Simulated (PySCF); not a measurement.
# What KT2 and B3LYP cost for C6H10O

C6H10O (SMILES CC1C2COC1C2) has 17 atoms, and is taken here as neutral and with spin multiplicity 1. A run at the B3LYP/def2-SVP level (148 basis functions) finished in 8.2 s in PySCF, on 1 thread of an Arm Neoverse V1. Every run below took under a minute.

Neighbour distances: C–O 1.42 to 1.43 Å, C–C 1.52 to 1.55 Å, C–H 1.08 to 1.09 Å. Single point, computed with PySCF 2.14.0 (with in-house routines). Settings: def2-SVP (148 functions); density fitting; continuum solvent, dichloromethane. B3LYP took 8.2 s on 1 thread of an Arm Neoverse V1. Result: energy −309.60041 hartree, HOMO–LUMO gap 8.36 eV, dipole 2.09 D.

The geometry is the same as above. NMR calculation, computed with PySCF 2.14.0 (with in-house routines). Settings: pcSseg-1 (169 functions); density fitting; continuum solvent, dichloromethane. KT2 took 18 s on 1 thread of an Arm Neoverse V1. Result: mean C shielding 136.7 ppm, mean H shielding 29.35 ppm, HOMO–LUMO gap 6.43 eV.

Times are wall-clock times, each measured once on a shared host, where other jobs can slow it. The results hold for the settings shown, and need not be converged.
